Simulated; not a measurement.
# C6H12S at 3 levels of theory: results, times and hardware

C6H12S (SMILES CC1(S)CCCC1) has 19 atoms, and is taken here as neutral and with spin multiplicity 1. A run at the CCSD(T)/def2-SVP level (162 basis functions) took 2.1 min, on 2 threads of an Arm Neoverse V1. Every run below took under five minutes.

Neighbour distances: C–S 1.87 Å, C–C 1.52 to 1.56 Å, S–H 1.35 Å, C–H 1.10 to 1.11 Å. Single points, computed with an electronic-structure code. Each run used 2 threads of an Arm Neoverse V1.
- MP2 (def2-TZVPP, 396 functions; 11 frozen orbitals): 32 s; energy −633.04160 hartree, correlation energy −1.22071 hartree
- CCSD(T) (def2-SVP, 162 functions; 11 frozen orbitals): 2.1 min; energy −632.54385 hartree, correlation energy −1.11044 hartree

No cost ratio is given, since the runs differ in settings.

Another geometry was used too. Neighbour distances: C–S 1.85 Å, C–C 1.52 to 1.54 Å, S–H 1.33 Å, C–H 1.09 Å. Single point, computed with an electronic-structure code. Settings: def2-SVP (162 functions); no search from other starts. r²SCAN-D4 took 6.0 s on 2 threads of an Arm Neoverse V1. Result: energy −633.59071 hartree, HOMO–LUMO gap 5.77 eV.

The CCSD(T)/def2-SVP run was launched with `dft run input.yaml --threads 2 --pin off --max-ram 5220MiB --events-out events.jsonl --progress --plain --runs-dir runs`.

Times are wall-clock times, each measured once on a shared host, where other jobs can slow it. The times of the program are those of a development build of December 2026. Unless noted, its times include a search for a lower state from other starts. Results belong to these settings; their convergence is not shown here.
